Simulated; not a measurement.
# MgGa31N32: results and run times by method

The system is a supercell of composition MgGa31N32. A run at the HSE06 level (64 atoms, 1×1×1 shifted k mesh) needed 92 s, on one NVIDIA H100 GPU and 4 threads of an AMD EPYC 7R13 (Zen 3). Every run below took under five minutes.

Cell: 64 atoms, edges of 8.996 Å, angles of 90°, 11.38 Å³ per atom. Single points with forces, populations and analysis of states, computed with an electronic-structure code. Settings: a 1×1×1 shifted k mesh; spin-polarised; symmetry off. Hardware for each run: one NVIDIA H100 GPU and 4 threads of an AMD EPYC 7R13 (Zen 3).

| Method | Basis | Gap (eV) | Largest force (eV/Å) | Net moment (μB) | Wall time |
| --- | --- | --- | --- | --- | --- |
| r²SCAN | PAW, 500 eV | 0.01 | 0.040 | 1.00 | 14 s |
| HSE06 | PAW, 420 eV | 0.35 | 0.239 | 1.00 | 92 s |

No cost ratio is given, since the runs differ in settings. At one k point in this cell, the results of HSE06 may be off.

Starting cell: 64 atoms, edges of 8.996 Å, angles of 90°, 11.38 Å³ per atom. Its atoms' positions may differ from those above. Relaxation of the atoms, run with an electronic-structure code. Further output: populations, fields on a grid and analysis of states. Settings: plane waves to 420 eV with PAW; a 1×1×1 shifted k mesh; spin-polarised; symmetry off. HSE06 took 96 s on one NVIDIA H100 GPU and 4 threads of an AMD EPYC 7R13 (Zen 3). Result: gap 0.43 eV, net moment 1.00 μB.

At one k point in this cell, the results of HSE06 may be off.

The HSE06 (single point) run was launched with `dft run in.yaml --threads 4 --pin off --max-ram 42750MiB --runs-dir r --events-out ev --progress --plain --backend cuda --devices 0, --max-vram 37GiB`.

Times are wall-clock times, each measured once on a shared host, where other jobs can slow it. Other jobs may have used the GPU too. The times of the program are those of a development build of December 2026. With spin, its times can include a search for a lower state. Gaps lie between the cell's highest filled and lowest empty level on the k mesh. The 1×1×1 mesh is coarse, and a denser one would cost more. Results belong to these settings; their convergence is not shown here.
